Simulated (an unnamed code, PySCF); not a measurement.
C4H6ClFO: results and run times by method

C4H6ClFO (SMILES CC(CF)C(=O)Cl) has 13 atoms, and is taken here as neutral and with spin multiplicity 1. A run at the CCSD(T)/def2-SVP level (132 basis functions) took 23 s in the unnamed code, on 4 threads of an Arm Neoverse V1.

Neighbour distances include: C–Cl 1.81 Å, C–F 1.38 Å, C–O 1.18 Å, C–C 1.52 to 1.54 Å. Single points, computed with the unnamed code. Hardware for each run: 4 threads of an Arm Neoverse V1.

Method   Basis                       Energy (hartree)  Correlation energy (hartree)  Wall time  Notes
MP2      def2-TZVPP (312 functions)  −790.25169        −1.33824                      7.5 s      11 frozen orbitals
CCSD(T)  def2-SVP (132 functions)    −789.50384        −1.13772                      23 s       11 frozen orbitals

No ratio is drawn from the two times, since the runs differ in settings.

Another geometry was used too. Neighbour distances include: C–Cl 1.77 Å, C–F 1.37 Å, C–O 1.18 Å, C–C 1.51 to 1.53 Å. NMR calculation, run with PySCF 2.14.0 (with in-house routines). Settings: pcSseg-1 (156 functions); density fitting; PBE0. Result: mean C shielding 100.0 ppm, mean H shielding 28.95 ppm, HOMO–LUMO gap 7.51 eV.

Neighbour distances include: C–Cl 1.77 Å, C–F 1.37 Å, C–O 1.18 Å, C–C 1.51 to 1.53 Å. Single point, run with the unnamed code. Settings: def2-SVP (132 functions); no search from other starts. r²SCAN-D4 took 1.8 s on 4 threads of an Arm Neoverse V1. Result: energy −790.71332 hartree.

The CCSD(T)/def2-SVP run was launched with:
    dft run input.yaml --threads 4 --pin off --max-ram 7830MiB --events-out events.jsonl --progress --plain --runs-dir runs

Times are wall-clock times, each measured once on a shared host, where other jobs can slow it. The times of the unnamed code are those of a development build of December 2026. Unless noted, its times include a search for a lower state from other starts. Results belong to these settings; their convergence is not shown here.
